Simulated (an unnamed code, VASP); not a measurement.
The cost of calculations on Si10C10H4

The system is a slab of composition Si10C10H4. A run at the HSE06 level (24 atoms, 4×3×1 k mesh) took 18 s in the unnamed code, on one NVIDIA GB300 GPU and 8 threads of an Arm Neoverse V2.

Cell: 24 atoms, edges of 3.081, 4.357 and 29.363 Å, angles of 90°. Single point with forces, populations and analysis of states, run with the unnamed code. Settings: plane waves to 420 eV with PAW; a 4×3×1 k mesh; no spin polarisation. HSE06 took 18 s on one NVIDIA GB300 GPU and 8 threads of an Arm Neoverse V2. Result: gap 2.57 eV, largest force 0.374 eV/Å.

The cell is the same as above. Single point with forces, stress and fields on a grid, computed with VASP 6.6.1. Settings: plane waves to 520 eV with PAW (C, H, Si); a 6×4×1 k mesh; no spin polarisation; PBEsol. Result: gap 1.55 eV, largest force 0.033 eV/Å.

Each time is the wall time of a single run on a host shared with other jobs, which makes it rough. Other jobs may have used the GPU too. The unnamed code was a development build of December 2026, and later builds may differ in speed. Gaps lie between the cell's highest filled and lowest empty level on the k mesh. The results hold for the settings shown, and need not be converged.
